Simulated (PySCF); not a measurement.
# Timings for C6H11N3: PBE and PBE0

C6H11N3 (SMILES CCc1nn(C)nc1C) has 20 atoms, and is taken here as neutral and with spin multiplicity 1. An NMR calculation at the PBE0/pcSseg-1 level (208 basis functions) needed 31 s in PySCF, on 1 thread of an Arm Neoverse V2. Every run below took under a minute.

Neighbour distances: N–N 1.32 Å, C–N 1.33 to 1.44 Å, C–C 1.42 to 1.53 Å, C–H 1.10 Å. NMR calculations, computed with PySCF 2.14.0 (with in-house routines). Settings: pcSseg-1 (208 functions); density fitting. Each run used 1 thread of an Arm Neoverse V2.
- PBE: 44 s; mean C shielding 116.3 ppm, mean H shielding 28.78 ppm, HOMO–LUMO gap 5.03 eV
- PBE0 (continuum solvent, tetrahydrofuran): 31 s; mean C shielding 119.9 ppm, mean H shielding 28.74 ppm, HOMO–LUMO gap 7.00 eV

No ratio is drawn from the two times, since the runs differ in settings.

Each time is the wall time of a single run on a host shared with other jobs, which makes it rough. The results hold for the settings shown, and need not be converged.
